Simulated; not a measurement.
# How long does PBE0 take for AlSi2H5?

AlSi2H5 (SMILES [AlH2-]1[SiH+][SiH2]1) has 8 atoms, and is taken here as neutral and with spin multiplicity 1. A geometry optimisation at the PBE0-D4/def2-TZVP level (141 basis functions) needed 39 s, on 2 threads of an Arm Neoverse V2.

Neighbour distances: Si–Si 2.48 Å, Al–Si 2.47 to 2.48 Å, Si–H 1.49 to 1.50 Å, Al–H 1.59 Å. Single points, computed with an electronic-structure code. Hardware for each run: 1 thread of an Intel Xeon at 2.5 GHz (Skylake/Cascade Lake).

| Method | Basis | Energy (hartree) | Wall time | Notes |
| --- | --- | --- | --- | --- |
| r²SCAN-D4 | def2-SVP (79 functions) | −823.95771 | 3.6 s | no search from other starts |
| HF | STO-3G (32 functions) | −812.96599 | 0.58 s |  |

No ratio is drawn from the two times, since the runs differ in settings.

Neighbour distances at the start: Si–Si 2.30 Å, Al–Si 2.43 to 2.58 Å, Si–H 1.49 to 1.52 Å, Al–H 1.58 to 1.59 Å. Geometry optimisation, run with an electronic-structure code. Settings: def2-TZVP (141 functions). PBE0-D4 took 39 s on 2 threads of an Arm Neoverse V2. Result: energy −824.01819 hartree, dipole 1.10 D.

The PBE0-D4/def2-TZVP run was launched with `dft run in.yaml --threads 2 --pin off --events-out ev --progress --plain --max-ram 4352MiB`.

Times are wall-clock times, each measured once on a shared host, where other jobs can slow it. The program was a development build of December 2026, and later builds may differ in speed. Unless noted, its times include a search for a lower state from other starts. Results belong to these settings; their convergence is not shown here.
